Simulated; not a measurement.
Timings for C2H6BP: LDA and PBE0

C2H6BP (SMILES C=CBP) has 10 atoms, and is taken here as neutral and with spin multiplicity 1. A geometry optimisation at the PBE0-D4/6-31G level (52 basis functions) finished in 98 s, on 1 thread of an AMD EPYC (Zen 3).

Neighbour distances at the start include: B–P 1.97 Å, C–C 1.27 Å, B–C 1.55 Å, P–H 1.42 to 1.53 Å. Geometry optimisations, run with an electronic-structure code.

Method   Basis                  Energy (hartree)  Dipole (D)  Wall time  Hardware                    Notes
LDA      6-31G* (76 functions)  −443.64242        1.54        25 s       1 thread, Arm Neoverse V1   no search from other starts
PBE0-D4  6-31G (52 functions)   −445.65087        1.81        98 s       1 thread, AMD EPYC (Zen 3)

No cost ratio is given, since the runs differ in hardware and settings.

The PBE0-D4/6-31G run was launched with:
    dft run input.yaml --threads 1 --pin off --max-ram 2048MiB --backend cpu --events-out ev --progress --plain --runs-dir out

Each time is the wall time of a single run on a shared host, where other jobs can slow it. The times of the program are those of a development build of December 2026. Unless noted, its times include a search for a lower state from other starts. Results belong to these settings; their convergence is not shown here.
